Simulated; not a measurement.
# CH5BFLiSi at 2 levels of theory: results, times and hardware

CH5BFLiSi has 10 atoms, and is taken here as neutral and with spin multiplicity 1. A run at the r²SCAN-D4/def2-SVP level (94 basis functions) took 3.0 s, on 2 threads of an Intel Xeon at 2.5 GHz (Skylake/Cascade Lake). Every run below took under ten seconds.

Neighbour distances include: Si–C 1.86 Å, Li–Si 2.88 Å, B–F 1.49 Å, Li–F 1.70 Å. Single points, run with an electronic-structure code. Each one ran with 2 threads of an Intel Xeon at 2.5 GHz (Skylake/Cascade Lake).
- r²SCAN-D4 (def2-SVP, 94 functions; no search from other starts): 3.0 s; energy −462.54871 hartree
- HF (STO-3G, 34 functions): 0.41 s; energy −455.72936 hartree

No cost ratio is given, since the runs differ in settings.

The r²SCAN-D4/def2-SVP run was launched with `dft run input.yaml --threads 2 --pin off --max-ram 4350MiB --events-out events.jsonl --progress --plain --runs-dir runs`.

Each time is the wall time of a single run on a host shared with other jobs, which makes it rough. The program was a development build of December 2026, and later builds may differ in speed. Unless noted, its times include a search for a lower state from other starts. Results belong to these settings; their convergence is not shown here.
